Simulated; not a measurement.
# What r²SCAN and CCSD(T) cost for C5H3FO2Se

C5H3FO2Se (SMILES O=COc1[se]ccc1F) has 12 atoms, and is taken here as neutral and with spin multiplicity 1. A run at the CCSD(T)/def2-SVP level (159 basis functions) needed 1.7 min, on 4 threads of an Arm Neoverse V1. Every run below took under five minutes.

Neighbour distances include: C–Se 1.86 to 1.87 Å, C–F 1.33 Å, C–O 1.20 to 1.36 Å, C–C 1.36 to 1.42 Å. Single points, computed with an electronic-structure code. Each run used 4 threads of an Arm Neoverse V1.

| Method | Basis | Energy (hartree) | Correlation energy (hartree) | Wall time | Notes |
| --- | --- | --- | --- | --- | --- |
| MP2 | def2-TZVPP (338 functions) | −2841.97868 | −1.75688 | 17 s | 17 frozen orbitals |
| CCSD(T) | def2-SVP (159 functions) | −2840.89668 | −1.49651 | 1.7 min | 17 frozen orbitals |

No cost ratio is given, since the runs differ in settings.

Another geometry was used too. Neighbour distances include: C–Se 1.85 to 1.87 Å, C–F 1.34 Å, C–O 1.20 to 1.37 Å, C–C 1.36 to 1.41 Å. Single point, computed with an electronic-structure code. Settings: def2-SVP (159 functions); no search from other starts. r²SCAN-D4 took 3.6 s on 4 threads of an Arm Neoverse V1. Result: energy −2843.29414 hartree.

The CCSD(T)/def2-SVP run was launched with `dft run input.yaml --threads 4 --pin off --max-ram 7830MiB --events-out events.jsonl --progress --plain --runs-dir runs`.

Times are wall-clock times, each measured once on a host shared with other jobs, which makes it rough. The program was a development build of December 2026, and later builds may differ in speed. Unless noted, its times include a search for a lower state from other starts. Results belong to these settings; their convergence is not shown here.
